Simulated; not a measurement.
# What PBEsol and r²SCAN cost for HgAl2Te4

The system is a crystal of composition HgAl2Te4. A relaxation of cell and atoms at the r²SCAN+rVV10 level (7 atoms, 6×6×6 k mesh) finished in 2.4 min, on 4 threads of an Arm Neoverse V1. Every run below took under five minutes.

Starting cell: 7 atoms, space group I-42m, edges of 7.498 Å, angles of 133.3°, 133.3° and 68.2°, 31.32 Å³ per atom. Relaxation of cell and atoms, computed with an electronic-structure code. Further output: fields on a grid. Settings: plane waves to 500 eV with PAW; a 6×6×6 k mesh; no spin polarisation. r²SCAN+rVV10 took 2.4 min on 4 threads of an Arm Neoverse V1. Result: relaxed volume 31.84 Å³/atom, gap 1.41 eV.

Starting cell: 7 atoms, space group P1, edges of 7.547, 7.581 and 7.592 Å, angles of 134.5°, 133.5° and 67.6°, 31.45 Å³ per atom. Relaxation of cell and atoms, computed with an electronic-structure code. Settings: plane waves to 420 eV with PAW; a 4×4×4 k mesh; no spin polarisation. PBEsol took 45 s on 4 threads of an Arm Neoverse V1. Result: relaxed volume 31.30 Å³/atom, gap 1.10 eV.

The r²SCAN+rVV10 run was launched with `dft run input.yaml --threads 4 --pin off --max-ram 4608MiB --backend cpu --events-out ev --progress --plain --runs-dir out`.

Each time is the wall time of a single run on a shared host, where other jobs can slow it. The times of the program are those of a development build of December 2026. Gaps are read on the k mesh, which can miss the band edges. Results belong to these settings; their convergence is not shown here.
